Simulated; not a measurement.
# The cost of calculations on C3H9PrS3

C3H9PrS3 has 16 atoms, and is taken here as neutral and with spin multiplicity 3, which need not be its ground state. A run at the PBE0-D4/def2-TZVP level (351 basis functions) finished in 19 min, on 4 threads of an AMD EPYC, building on an earlier run.

Neighbour distances include: Pr–S 2.62 to 2.64 Å, Pr–C 2.98 to 3.15 Å, C–S 1.83 Å, Pr–H 2.49 to 2.70 Å. Single points, run with an electronic-structure code. Settings: def2-TZVP (351 functions); unrestricted; no search from other starts; core potential; started from an earlier run. Each one ran with 4 threads of an AMD EPYC.

| Method | Energy (hartree) | Wall time |
| --- | --- | --- |
| PBE-D4 | −1830.80421 | 2.6 min |
| revPBE-D4 | −1831.32095 | 3.2 min |
| PBE0-D4 | −1830.88860 | 19 min |

No ratio to PBE-D4 is drawn for PBE0-D4, because of a start from an earlier run.

The PBE0-D4 run was launched with `dft run in.yaml --threads 4 --pin off --events-out ev --progress --plain --max-ram 6963MiB`.

Each time is the wall time of a single run on a shared host, where other jobs can slow it. The program was a development build of December 2026, and later builds may differ in speed. Results belong to these settings; their convergence is not shown here.
